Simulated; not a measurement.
# Timings for SrY2S4: PBEsol and r²SCAN

The system is a crystal of composition SrY2S4. A relaxation of cell and atoms at the r²SCAN+rVV10 level (7 atoms, 4×4×4 k mesh) finished in 32 s, on 4 threads of an Intel Xeon 6975P-C (Granite Rapids). Every run below took under five minutes.

Starting cell: 7 atoms, space group P-42m, edges of 5.868, 5.868 and 6.937 Å, angles of 90°, 34.13 Å³ per atom. Relaxation of cell and atoms, run with an electronic-structure code. Further output: fields on a grid. Settings: plane waves to 500 eV with PAW; a 4×4×4 k mesh; no spin polarisation. r²SCAN+rVV10 took 32 s on 4 threads of an Intel Xeon 6975P-C (Granite Rapids). Result: relaxed volume 34.61 Å³/atom, gap 3.32 eV.

Starting cell: 7 atoms, space group P1, edges of 5.819, 5.856 and 6.983 Å, angles of 90.5°, 91.2° and 90.3°, 33.99 Å³ per atom. Relaxation of cell and atoms, run with an electronic-structure code. Settings: plane waves to 420 eV with PAW; a 4×4×4 k mesh; no spin polarisation. PBEsol took 80 s on 4 threads of an Intel Xeon 6975P-C (Granite Rapids). Result: relaxed volume 26.23 Å³/atom, gap 1.42 eV.

The r²SCAN+rVV10 run was launched with `dft run input.yaml --threads 4 --pin off --max-ram 4608MiB --backend cpu --events-out ev --progress --plain --runs-dir out`.

Times are wall-clock times, each measured once on a host shared with other jobs, which makes it rough. The times of the program are those of a development build of December 2026. Gaps are read on the k mesh, which can miss the band edges. The results hold for the settings shown, and need not be converged.
